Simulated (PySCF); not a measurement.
# The cost of calculations on C5H8NS2

C5H8NS2 (SMILES CC(S)[n+]1ccsc1) has 16 atoms, and is taken here with a charge of +1 and with spin multiplicity 1. An NMR calculation at the HSE06/pcSseg-1 level (190 basis functions) finished in 86 s in PySCF, on 1 thread of an Intel Xeon Platinum 8259CL (Cascade Lake).

Neighbour distances include: C–S 1.69 to 1.85 Å, C–N 1.32 to 1.46 Å, C–C 1.35 to 1.51 Å, S–H 1.33 Å. NMR calculations, run with PySCF 2.14.0 (with in-house routines). Settings: pcSseg-1 (190 functions); density fitting. Hardware for each run: 1 thread of an Intel Xeon Platinum 8259CL (Cascade Lake).
- HSE06: 86 s; mean C shielding 78.9 ppm, mean H shielding 26.45 ppm, HOMO–LUMO gap 4.00 eV
- PBE0: 38 s; mean C shielding 79.8 ppm, mean H shielding 26.44 ppm, HOMO–LUMO gap 4.78 eV

Times are wall-clock times, each measured once on a host shared with other jobs, which makes it rough. Results belong to these settings; their convergence is not shown here.
